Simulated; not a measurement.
# How long does r²SCAN take for Co3Al?

The system is a crystal of composition Co3Al. A relaxation of cell and atoms at the r²SCAN level (4 atoms, 6×6×6 k mesh) finished in 30 s, on 1 thread of an Intel Xeon 6975P-C (Granite Rapids). Every run below took under a minute.

Starting cell: 4 atoms, space group Fm-3m, edges of 4.100 Å, angles of 60°, 12.18 Å³ per atom. Relaxations of cell and atoms, computed with an electronic-structure code. Further output: populations. Settings: a 6×6×6 k mesh; spin-polarised. Each run used 1 thread of an Intel Xeon 6975P-C (Granite Rapids).

| Method | Basis | Relaxed volume (Å³/atom) | Gap (eV) | Net moment (μB) | Wall time |
| --- | --- | --- | --- | --- | --- |
| PBE | PAW, 420 eV | 11.40 | none | 3.88 | 19 s |
| r²SCAN | PAW, 500 eV | 11.35 | none | 5.04 | 30 s |

No cost ratio is given, since the runs differ in settings.

The r²SCAN run was launched with `dft run input.yaml --threads 1 --pin off --max-ram 3072MiB --backend cpu --events-out ev --progress --plain --runs-dir out`.

Each time is the wall time of a single run on a shared host, where other jobs can slow it. The program was a development build of December 2026, and later builds may differ in speed. Some runs may not have reached the lowest state. The results hold for the settings shown, and need not be converged.
